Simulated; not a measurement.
# How long does CCSD(T) take for BSiH2F?

BSiH2F (SMILES FB[SiH]) has 5 atoms, and is taken here as neutral and with spin multiplicity 1. A run at the CCSD(T)/def2-TZVPP level (132 basis functions) finished in 15 s, on 1 thread of an Intel Xeon Platinum 8259CL (Cascade Lake). Every run below took under a minute.

Neighbour distances: B–Si 2.04 Å, B–F 1.33 Å, Si–H 1.53 Å, B–H 1.21 Å. Single points, computed with an electronic-structure code. Each run used 1 thread of an Intel Xeon Platinum 8259CL (Cascade Lake).

| Method | Basis | Energy (hartree) | Correlation energy (hartree) | HOMO–LUMO gap (eV) | Dipole (D) | Wall time | Notes |
| --- | --- | --- | --- | --- | --- | --- | --- |
| PBE0 | def2-TZVPD (138 functions) | −415.14925 | – | 3.46 | 0.60 | 3.6 s | also forces |
| CCSD(T) | def2-TZVPP (132 functions) | −414.74031 | −0.49195 | – | – | 15 s | 7 frozen orbitals |

No ratio is drawn from the two times, since the runs differ in settings.

Another geometry was used too. Neighbour distances: B–Si 1.90 Å, B–F 1.35 Å, Si–H 1.47 Å, B–H 1.18 Å. Single point, run with an electronic-structure code. Settings: def2-SVP (56 functions); no search from other starts. r²SCAN-D4 took 1.3 s on 1 thread of an Intel Xeon Platinum 8259CL (Cascade Lake). Result: energy −415.04537 hartree, HOMO–LUMO gap 1.37 eV.

The CCSD(T)/def2-TZVPP run was launched with `dft run input.yaml --threads 1 --pin off --max-ram 2610MiB --events-out events.jsonl --progress --plain --runs-dir runs`.

Each time is the wall time of a single run on a host shared with other jobs, which makes it rough. The program was a development build of December 2026, and later builds may differ in speed. Unless noted, its times include a search for a lower state from other starts. Results belong to these settings; their convergence is not shown here.
